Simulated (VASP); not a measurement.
# The cost of calculations on MgO

The system is a periodic cell of composition MgO. A run at the HSE06 level (2 atoms, 4×4×4 k mesh) took 3.9 min in VASP, with 1 MPI rank on an Intel Xeon Platinum 8481C (Sapphire Rapids). Every run below took under five minutes.

Cell: 2 atoms, edges of 2.977 Å, angles of 60°, 9.33 Å³ per atom. Single points with forces, stress and populations, computed with VASP 6.6.1. Settings: a 3×3×3 k mesh; noncollinear spin.
- PBE (plane waves to 600 eV with PAW (Mg, O); also fields on a grid): 11 s with 1 MPI rank on an AMD EPYC 9R45 (Zen 5); gap 4.70 eV, pressure 4.4 GPa, largest force 0.140 eV/Å
- r²SCAN (plane waves to 660 eV with PAW (Mg, O)): 3.3 min with 1 MPI rank on an AMD EPYC (Zen 3); gap 5.58 eV, pressure −1.5 GPa, largest force 0.141 eV/Å

No cost ratio is given, since the runs differ in hardware and settings. The time of r²SCAN includes a first step with PBE, which took 31 s.

Cell: 2 atoms, edges of 2.977 Å, angles of 60°, 9.33 Å³ per atom. Its atoms' positions may differ from those above. Single point with forces, stress and fields on a grid, run with VASP 6.6.1. Settings: plane waves to 520 eV with PAW (Mg, O); a 4×4×4 k mesh; no spin polarisation. HSE06 took 3.9 min with 1 MPI rank on an Intel Xeon Platinum 8481C (Sapphire Rapids). Result: gap 6.47 eV, pressure −1.3 GPa, largest force 0.084 eV/Å.

The time of HSE06 includes a first step with PBE, which took 6.4 s.

Each step of the HSE06 run was launched with `mpirun -np 1 vasp_std > vasp.out`.

Each time is the wall time of a single run on a host shared with other jobs, which makes it rough. Gaps are read on the k mesh, which can miss the band edges. The 3×3×3 mesh is coarse, and a denser one would cost more. Results belong to these settings; their convergence is not shown here.
